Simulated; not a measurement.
How long does r²SCAN take for GaGeSiHO?

GaGeSiHO (SMILES [Ga][O][Si]#[GeH]) has 5 atoms, and is taken here as neutral and with spin multiplicity 3, which need not be its ground state. A run at the r²SCAN-D4/def2-SVP level (101 basis functions) needed 3.6 s, on 1 thread of an Intel Xeon 6975P-C (Granite Rapids).

Neighbour distances: Ge–Si 2.38 Å, Ga–O 1.82 Å, Si–O 1.62 Å, Ge–H 1.71 Å. Single points, run with an electronic-structure code. Settings: unrestricted. Hardware for each run: 1 thread of an Intel Xeon 6975P-C (Granite Rapids).

Method     Basis                     Energy (hartree)  Wall time  Notes
r²SCAN-D4  def2-SVP (101 functions)  −4366.43951       3.6 s      no search from other starts
HF         STO-3G (51 functions)     −4312.67244       23 s

No cost ratio is given, since the runs differ in settings. ⟨S²⟩ of the unrestricted determinant reaches 2.96, against 2.00 for a pure spin state.

The r²SCAN-D4/def2-SVP run was launched with:
    dft run input.yaml --threads 1 --pin off --max-ram 2610MiB --events-out events.jsonl --progress --plain --runs-dir runs

Each time is the wall time of a single run on a shared host, where other jobs can slow it. The program was a development build of December 2026, and later builds may differ in speed. Unless noted, its times include a search for a lower state from other starts. Results belong to these settings; their convergence is not shown here.
